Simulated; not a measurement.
# What HF and r²SCAN cost for C6H11P

C6H11P (SMILES CCC(C)(C)C#P) has 18 atoms, and is taken here as neutral and with spin multiplicity 1. A run at the r²SCAN-D4/def2-SVP level (157 basis functions) took 2.3 s, on 4 threads of an Arm Neoverse V1. Every run below took under ten seconds.

Neighbour distances: C–P 1.55 Å, C–C 1.45 to 1.54 Å, C–H 1.09 Å. Single points, computed with an electronic-structure code. Each run used 4 threads of an Arm Neoverse V1.

| Method | Basis | Energy (hartree) | Wall time | Notes |
| --- | --- | --- | --- | --- |
| r²SCAN-D4 | def2-SVP (157 functions) | −576.12215 | 2.3 s | no search from other starts |
| HF | STO-3G (50 functions) | −567.69648 | 0.24 s |  |

No ratio is drawn from the two times, since the runs differ in settings.

The r²SCAN-D4/def2-SVP run was launched with `dft run input.yaml --threads 4 --pin off --max-ram 7830MiB --events-out events.jsonl --progress --plain --runs-dir runs`.

Times are wall-clock times, each measured once on a shared host, where other jobs can slow it. The times of the program are those of a development build of December 2026. Unless noted, its times include a search for a lower state from other starts. Results belong to these settings; their convergence is not shown here.
